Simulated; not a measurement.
# Al48N47H at 3 levels of theory: results, times and hardware

The system is a supercell of composition Al48N47H with a charge of +2 per cell. A run at the HSE06 level (96 atoms, 1×1×1 shifted k mesh) took 23 s, on one NVIDIA H100 GPU and 4 threads of an AMD EPYC 7R13 (Zen 3), building on an earlier run.

Cell: 96 atoms, edges of 10.843, 10.843 and 10.036 Å, angles of 90°, 90° and 120°, 10.65 Å³ per atom. Single points with forces, computed with an electronic-structure code. Settings: no spin polarisation. Each one ran with one NVIDIA H100 GPU and 4 threads of an AMD EPYC 7R13 (Zen 3).

| Method | Basis | k mesh | Gap (eV) | Largest force (eV/Å) | Wall time | Notes |
| --- | --- | --- | --- | --- | --- | --- |
| PBE | PAW, 420 eV | 2×2×2 shifted | 4.03 | 0.030 | 13 s | started from an earlier run; also populations and analysis of states |
| r²SCAN | PAW, 500 eV | 1×1×1 shifted | 4.57 | 0.170 | 11 s |  |
| HSE06 | PAW, 420 eV | 1×1×1 shifted | 5.30 | 0.234 | 23 s | started from an earlier run; also populations and analysis of states |

No ratio to PBE is drawn for r²SCAN or HSE06, since the runs differ in settings.

Times are wall-clock times, each measured once on a host shared with other jobs, which makes it rough. Other jobs may have used the GPU too. The times of the program are those of a development build of December 2026. Gaps lie between the cell's highest filled and lowest empty level on the k mesh. The results hold for the settings shown, and need not be converged.
